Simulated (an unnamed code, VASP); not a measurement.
# B2O3: results and run times by method

The system is a crystal of composition B2O3. A relaxation of cell and atoms at the r²SCAN+rVV10 level (10 atoms, 6×6×6 k mesh) took 39 s in the unnamed code, on 4 threads of an Arm Neoverse V2.

Starting cell: 10 atoms, space group I4/mmm, edges of 5.848 Å, angles of 106.4°, 106.4° and 115.9°, 15.25 Å³ per atom. Relaxation of cell and atoms, computed with the unnamed code. Further output: fields on a grid. Settings: plane waves to 500 eV with PAW; a 6×6×6 k mesh; no spin polarisation. r²SCAN+rVV10 took 39 s on 4 threads of an Arm Neoverse V2. Result: relaxed volume 13.46 Å³/atom, gap 0.07 eV.

The cell is the same as at the start above. Single point with forces and stress, computed with VASP 6.6.1. Settings: plane waves to 600 eV with PAW (B, O); an 8×8×8 k mesh; no spin polarisation; PBEsol. Result: no gap, pressure 0.2 GPa, largest force 0.227 eV/Å.

The r²SCAN+rVV10 run was launched with `dft run input.yaml --threads 4 --pin off --max-ram 4608MiB --backend cpu --events-out ev --progress --plain --runs-dir out`.

Times are wall-clock times, each measured once on a shared host, where other jobs can slow it. The unnamed code was a development build of December 2026, and later builds may differ in speed. Gaps are read on the k mesh, which can miss the band edges. The results hold for the settings shown, and need not be converged.
